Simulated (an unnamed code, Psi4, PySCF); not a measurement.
Timings for CH3NO: PBE, CCSD(T) and more

CH3NO (SMILES NC=O) has 6 atoms, and is taken here as neutral and with spin multiplicity 1. A run at the CCSD(T)/def2-TZVPPD level (165 basis functions) needed 4.6 s in the unnamed code, on 4 threads of an Intel Xeon 6975P-C (Granite Rapids).

Neighbour distances: C–O 1.21 Å, C–N 1.35 Å, N–H 1.00 to 1.01 Å, C–H 1.11 Å. Single points, computed with the unnamed code.

Method    Basis                        Energy (hartree)  Correlation energy (hartree)  HOMO–LUMO gap (eV)  Wall time  Hardware                                        Notes
PBE       def2-TZVP (111 functions)    −169.77684        –                             5.40                6.6 s      1 thread, Arm Neoverse V1
revPBE    def2-TZVP (111 functions)    −169.92113        –                             5.44                5.7 s      1 thread, Arm Neoverse V1
r²SCAN    def2-TZVP (111 functions)    −169.87693        –                             6.00                9.0 s      1 thread, Arm Neoverse V1
HF        def2-TZVP (111 functions)    −169.00788        –                             14.96               3.9 s      1 thread, Arm Neoverse V1
B3LYP     def2-TZVP (111 functions)    −169.97189        –                             7.66                6.0 s      1 thread, Arm Neoverse V1
HSE06     def2-TZVP (111 functions)    −169.76888        –                             7.41                6.3 s      1 thread, Arm Neoverse V1
PBE0      def2-TZVP (111 functions)    −169.77712        –                             8.21                5.7 s      1 thread, Arm Neoverse V1
B2PLYP    def2-TZVP (111 functions)    −169.84026        –                             –                   9.0 s      1 thread, Arm Neoverse V1                       3 frozen orbitals
MP2       def2-TZVP (111 functions)    −169.60070        −0.59282                      –                   3.9 s      1 thread, Arm Neoverse V1                       3 frozen orbitals
RPA@PBE   def2-TZVP (111 functions)    −169.89554        −0.92347                      –                   12 s       1 thread, Arm Neoverse V1                       3 frozen orbitals
CCSD(T)   def2-TZVP (111 functions)    −169.63753        −0.62965                      –                   31 s       1 thread, Arm Neoverse V1                       3 frozen orbitals
CCSD(T)   def2-TZVPPD (165 functions)  −169.65225        −0.64119                      –                   4.6 s      4 threads, Intel Xeon 6975P-C (Granite Rapids)  3 frozen orbitals
CCSDT     3-21G (33 functions)         −168.32371        −0.33938                      –                   6.0 s      1 thread, Arm Neoverse V1                       3 frozen orbitals
CCSDT(Q)  3-21G (33 functions)         −168.32442        −0.34009                      –                   10 s       1 thread, Arm Neoverse V1                       3 frozen orbitals
CCSDTQ    STO-3G (18 functions)        −166.87668        −0.19208                      –                   8.1 s      1 thread, Arm Neoverse V1                       3 frozen orbitals

At the same numerical settings on the same kind of machine, PBE0/def2-TZVP took about 0.86 times as long as PBE/def2-TZVP, B2PLYP/def2-TZVP about 1.4 times and MP2/def2-TZVP about 0.59 times. A ratio under one can come from fewer iterations or a quieter host. No ratio to PBE/def2-TZVP is drawn for some of the others, because of different hardware or settings or searches for a lower state. MP2/def2-TZVP gives 94 % of the correlation energy of CCSD(T)/def2-TZVP.

Neighbour distances at the start: C–O 1.21 Å, C–N 1.35 Å, N–H 1.00 to 1.01 Å, C–H 1.11 Å. Geometry optimisations, computed with the unnamed code.

Method     Basis                       Energy (hartree)  Correlation energy (hartree)  Dipole (D)  Wall time  Hardware                                                 Notes
PBE-D4     def2-TZVPP (135 functions)  −169.78171        –                             3.86        10 s       2 threads, Arm Neoverse V1
r²SCAN-D4  def2-TZVPP (135 functions)  −169.87973        –                             3.94        15 s       2 threads, Arm Neoverse V1
B3LYP-D4   def2-TZVPP (135 functions)  −169.97772        –                             3.95        11 s       2 threads, Arm Neoverse V1
B2PLYP     def2-TZVPP (135 functions)  −169.84506        –                             –           37 s       2 threads, Arm Neoverse V1                               3 frozen orbitals
MP2        def2-TZVPP (135 functions)  −169.61148        −0.60214                      –           13 s       2 threads, Arm Neoverse V2                               3 frozen orbitals
CCSD(T)    cc-pV(T+d)Z                 −169.64166        −0.64049                      –           8.1 min    4 threads, Intel Xeon at 2.5 GHz (Skylake/Cascade Lake)  3 frozen orbitals

No ratio to PBE-D4/def2-TZVPP is drawn for the higher levels, because of different hardware or settings or possibly different numbers of steps.

Neighbour distances: C–O 1.21 Å, C–N 1.35 Å, N–H 1.00 to 1.01 Å, C–H 1.11 Å. Single points, computed with Psi4 1.11. Settings: def2-TZVP (111 functions).

Method      Energy (hartree)  Correlation energy (hartree)  HOMO–LUMO gap (eV)  Dipole (D)  Notes
PBE         −169.77684        –                             5.40                3.83        also forces
M06-L       −169.94063        –                             6.00                3.85
HF          −169.00788        –                             14.96               4.28
CAM-B3LYP   −169.89952        –                             10.77               4.03
DSD-PBEP86  −169.68940        –                             –                   –           3 frozen orbitals; density fitting for correlation
MP2         −169.60070        −0.59282                      –                   –           3 frozen orbitals
MP3         −169.60717        −0.59929                      –                   –           3 frozen orbitals
CCSD(T)     −169.63753        −0.62965                      –                   –           3 frozen orbitals

MP2 gives 94 % of the correlation energy of CCSD(T).

The geometry is the same as just above. Single points, computed with PySCF 2.14.0.

Method   Basis                      Energy (hartree)  Correlation energy (hartree)  HOMO–LUMO gap (eV)  Dipole (D)  Notes
PBE      def2-TZVP (111 functions)  −169.77684        –                             5.40                3.83
r²SCAN   def2-TZVP (111 functions)  −169.87693        –                             6.00                3.95
B3LYP    def2-TZVP (111 functions)  −169.97189        –                             7.66                3.97
B2PLYP   def2-TZVP (111 functions)  −169.84026        –                             –                   –           3 frozen orbitals
MP2      6-31G* (48 functions)      −169.38716        −0.45830                      –                   –           3 frozen orbitals; also forces
CCSD(T)  def2-TZVP (111 functions)  −169.63753        −0.62965                      –                   –           3 frozen orbitals

The CCSD(T)/def2-TZVPPD run was launched with:
    dft run in.yaml --threads 4 --pin off --events-out ev --progress --plain --max-ram 9574MiB

Times are wall-clock times, each measured once on a host shared with other jobs, which makes it rough. The times of the unnamed code are those of a development build of December 2026. Unless noted, its times include a search for a lower state from other starts. The results hold for the settings shown, and need not be converged.
